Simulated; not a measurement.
AlBPHF at 4 levels of theory: results, times and hardware

AlBPHF (SMILES [F][Al]1[BH][P]1) has 5 atoms, and is taken here as neutral and with spin multiplicity 2. A run at the CCSD(T)/def2-SVP level (69 basis functions) needed 18 s, on 1 thread of an Intel Xeon at 2.5 GHz (Skylake/Cascade Lake).

Neighbour distances include: Al–P 2.22 Å, Al–F 1.66 Å, B–P 1.80 Å, Al–B 2.08 Å. Single points, run with an electronic-structure code. Settings: unrestricted. Hardware for each run: 1 thread of an Intel Xeon at 2.5 GHz (Skylake/Cascade Lake).

Method   Basis                       Energy (hartree)  Correlation energy (hartree)  Dipole (D)  Wall time  Notes
PBE0     def2-TZVPD (172 functions)  −708.80768        –                             0.56        26 s       also forces
MP2      def2-TZVPP (160 functions)  −708.01615        −0.55165                      –           29 s       12 frozen orbitals
CCSD(T)  def2-SVP (69 functions)     −707.57662        −0.47294                      –           18 s       12 frozen orbitals

No ratio to PBE0/def2-TZVPD is drawn for MP2/def2-TZVPP or CCSD(T)/def2-SVP, since the runs differ in settings.

Another geometry was used too. Neighbour distances include: Al–P 2.39 Å, Al–F 1.66 Å, B–P 1.76 Å, Al–B 2.05 Å. Single point, computed with an electronic-structure code. Settings: def2-SVP (69 functions); unrestricted; no search from other starts. r²SCAN-D4 took 10 s on 1 thread of an Intel Xeon at 2.5 GHz (Skylake/Cascade Lake). Result: energy −708.71156 hartree.

A busy host probably lengthened the run of r²SCAN-D4.

The CCSD(T)/def2-SVP run was launched with:
    dft run input.yaml --threads 1 --pin off --max-ram 2610MiB --events-out events.jsonl --progress --plain --runs-dir runs

Times are wall-clock times, each measured once on a host shared with other jobs, which makes it rough. The program was a development build of December 2026, and later builds may differ in speed. Unless noted, its times include a search for a lower state from other starts. The results hold for the settings shown, and need not be converged.
